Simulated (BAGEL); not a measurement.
# How long does B3LYP take for CH3N2OSi?

CH3N2OSi has 8 atoms, and is taken here with a charge of +1 and with spin multiplicity 1. A run at the B3LYP/6-31G* level (80 basis functions) took 12 s in BAGEL, on 1 thread of an Arm Neoverse V1. Every run below took under a minute.

Neighbour distances include: Si–O 1.63 Å, Si–N 1.67 Å, Si–C 1.91 Å, C–N 1.14 Å. Single points, computed with BAGEL 1.2.2. Settings: 6-31G* (80 functions); density fitting with qzvpp-jkfit. Hardware for each run: 1 thread of an Arm Neoverse V1.

| Method | Energy (hartree) | HOMO–LUMO gap (eV) | Wall time |
| --- | --- | --- | --- |
| HF | −511.85726 | 8.08 | 2.1 s |
| B3LYP | −513.66673 | 1.41 | 12 s |
| PBE0 | −513.26652 | 1.82 | 11 s |

No ratio to HF is drawn for B3LYP or PBE0, because of a very short run.

The B3LYP run was launched with `BAGEL_NUM_THREADS=1 BAGEL input.json > input.out`.

Times are wall-clock times, each measured once on a host shared with other jobs, which makes it rough. The results hold for the settings shown, and need not be converged.
